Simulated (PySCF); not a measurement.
# C2H9AsO2Si: results and run times by method

C2H9AsO2Si (SMILES CCO[SiH](O)[AsH2]) has 15 atoms, and is taken here as neutral and with spin multiplicity 1. An NMR calculation at the PBE0/pcSseg-1 level (178 basis functions) needed 66 s in PySCF, on 1 thread of an Intel Xeon at 2.5 GHz.

Neighbour distances include: Si–As 2.31 Å, Si–O 1.63 Å, C–O 1.39 Å, C–C 1.52 Å. NMR calculations, computed with PySCF 2.14.0 (with in-house routines). Settings: density fitting.

| Method | Basis | Mean C shielding (ppm) | Mean H shielding (ppm) | HOMO–LUMO gap (eV) | Wall time | Hardware | Notes |
| --- | --- | --- | --- | --- | --- | --- | --- |
| KT3 | ANO-RCC-VDZP (146 functions) | 145.4 | 29.08 | 5.73 | 34 s | 1 thread, Arm Neoverse V1 | continuum solvent, chloroform |
| PBE0 | pcSseg-1 (178 functions) | 143.9 | 29.10 | 7.75 | 66 s | 1 thread, Intel Xeon at 2.5 GHz |  |

No cost ratio is given, since the runs differ in hardware and settings.

Times are wall-clock times, each measured once on a host shared with other jobs, which makes it rough. The results hold for the settings shown, and need not be converged.
